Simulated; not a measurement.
# CH2AlBF2 at 13 levels of theory: results, times and hardware

CH2AlBF2 has 7 atoms, and is taken here as neutral and with spin multiplicity 1. A run at the CCSD(T)/def2-TZVPP level (194 basis functions) finished in 83 s, on 2 threads of an Arm Neoverse V1. Every run below took under five minutes.

Neighbour distances include: Al–F 1.65 Å, Al–C 2.00 Å, Al–B 2.43 Å, C–F 1.32 Å. Single points, computed with an electronic-structure code. Hardware for each run: 2 threads of an Arm Neoverse V1.

| Method | Basis | Energy (hartree) | Correlation energy (hartree) | HOMO–LUMO gap (eV) | Dipole (D) | Wall time | Notes |
| --- | --- | --- | --- | --- | --- | --- | --- |
| LDA | def2-TZVPP (194 functions) | −503.42223 | – | 3.18 | – | 1.4 s |  |
| revPBE-D4 | def2-TZVPP (194 functions) | −506.25637 | – | 3.31 | – | 2.4 s |  |
| B97M-V | def2-TZVPP (194 functions) | −506.26671 | – | 3.84 | – | 10 s |  |
| r²SCAN-D4 | def2-TZVPP (194 functions) | −506.23473 | – | 3.75 | 1.99 | 6.0 s | also forces |
| HF | 6-31++G** (106 functions) | −504.49016 | – | – | 3.14 | 1.1 s | also forces |
| HSE06-D4 | def2-TZVPP (194 functions) | −505.97658 | – | 4.57 | – | 3.4 s |  |
| PBE0-D4 | def2-TZVPP (194 functions) | −505.99464 | – | 5.35 | – | 3.0 s |  |
| r²SCAN0-D4 | def2-TZVPP (194 functions) | −506.19372 | – | 5.66 | – | 5.5 s |  |
| PBE-QIDH | def2-TZVPP (194 functions) | −505.86553 | – | – | – | 6.5 s | 9 frozen orbitals |
| MP2 | def2-QZVPP (358 functions) | −505.53036 | −0.89476 | – | – | 18 s | 9 frozen orbitals |
| RPA@PBE | def2-TZVPP (194 functions) | −505.85659 | −1.30215 | – | – | 5.5 s | 9 frozen orbitals |
| CCSD(T) | def2-TZVPP (194 functions) | −505.49218 | −0.87603 | – | – | 83 s | 9 frozen orbitals |

With matching settings and hardware, PBE-QIDH/def2-TZVPP took about 4.8 times as long as LDA/def2-TZVPP, RPA@PBE/def2-TZVPP about 4.1 times and CCSD(T)/def2-TZVPP about 61 times. No ratio to LDA/def2-TZVPP is drawn for r²SCAN-D4/def2-TZVPP or MP2/def2-QZVPP, since the runs differ in settings.

Neighbour distances at the start include: Al–F 1.70 Å, Al–C 2.02 Å, Al–B 2.44 Å, C–F 1.33 Å. Geometry optimisations, run with an electronic-structure code. Settings: def2-SVPD (126 functions).

| Method | Energy (hartree) | Correlation energy (hartree) | Dipole (D) | Wall time | Hardware |
| --- | --- | --- | --- | --- | --- |
| PBE-D4 | −505.58838 | – | 2.40 | 30 s | 1 thread, Arm Neoverse V2 |
| PBE0-D4 | −505.61153 | – | 2.70 | 87 s | 1 thread, Arm Neoverse N1 |
| MP2 | −504.89294 | −0.67338 | – | 90 s | 1 thread, Arm Neoverse V2 |

No ratio to PBE-D4 is drawn for PBE0-D4 or MP2, because of different hardware or possibly different numbers of steps.

The CCSD(T)/def2-TZVPP run was launched with `dft run in.yaml --threads 2 --pin off --events-out ev --progress --plain --max-ram 4352MiB`.

Times are wall-clock times, each measured once on a host shared with other jobs, which makes it rough. The times of the program are those of a development build of December 2026. Unless noted, its times include a search for a lower state from other starts. The results hold for the settings shown, and need not be converged.
